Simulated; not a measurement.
# Timings for Si2NO: HF and r²SCAN

Si2NO (SMILES N#[Si][Si+]=O) has 4 atoms, and is taken here with a charge of +1 and with spin multiplicity 1. A run at the r²SCAN-D4/def2-SVP level (64 basis functions) needed 0.90 s, on 1 thread of an Intel Xeon 6975P-C (Granite Rapids). Every run below took under ten seconds.

Neighbour distances: Si–Si 2.27 Å, Si–O 1.49 Å, Si–N 1.57 Å. Single points, run with an electronic-structure code. Hardware for each run: 1 thread of an Intel Xeon 6975P-C (Granite Rapids).
- r²SCAN-D4 (def2-SVP, 64 functions; no search from other starts): 0.90 s; energy −708.05826 hartree, HOMO–LUMO gap 2.44 eV
- HF (STO-3G, 28 functions): 0.16 s; energy −698.34429 hartree

No ratio is drawn from the two times, since the runs differ in settings.

The r²SCAN-D4/def2-SVP run was launched with `dft run input.yaml --threads 1 --pin off --max-ram 2610MiB --events-out events.jsonl --progress --plain --runs-dir runs`.

Times are wall-clock times, each measured once on a shared host, where other jobs can slow it. The program was a development build of December 2026, and later builds may differ in speed. Unless noted, its times include a search for a lower state from other starts. Results belong to these settings; their convergence is not shown here.
